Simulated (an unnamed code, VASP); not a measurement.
# How long does r²SCAN take for LiCdI3?

The system is a crystal of composition LiCdI3. A relaxation of cell and atoms at the r²SCAN+rVV10 level (10 atoms, 4×4×4 k mesh) took 3.1 min in the unnamed code, on 4 threads of an Arm Neoverse V1.

Starting cell: 10 atoms, space group R3c, edges of 7.956 Å, angles of 55.1°, 31.56 Å³ per atom. Relaxation of cell and atoms, run with the unnamed code. Settings: plane waves to 500 eV with PAW; a 4×4×4 k mesh; no spin polarisation. r²SCAN+rVV10 took 3.1 min on 4 threads of an Arm Neoverse V1. Result: relaxed volume 32.19 Å³/atom, gap 2.15 eV.

The cell is the same as at the start above. Single point with forces, stress and fields on a grid, computed with VASP 6.6.1. Settings: plane waves to 750 eV with PAW (Cd, I, Li_sv); a 4×4×4 k mesh; no spin polarisation; PBEsol. Result: gap 1.68 eV, pressure 0.1 GPa, largest force 0.011 eV/Å.

The r²SCAN+rVV10 run was launched with `dft run input.yaml --threads 4 --pin off --max-ram 4608MiB --backend cpu --events-out ev --progress --plain --runs-dir out`.

Times are wall-clock times, each measured once on a host shared with other jobs, which makes it rough. The unnamed code was a development build of December 2026, and later builds may differ in speed. Gaps are read on the k mesh, which can miss the band edges. The results hold for the settings shown, and need not be converged.
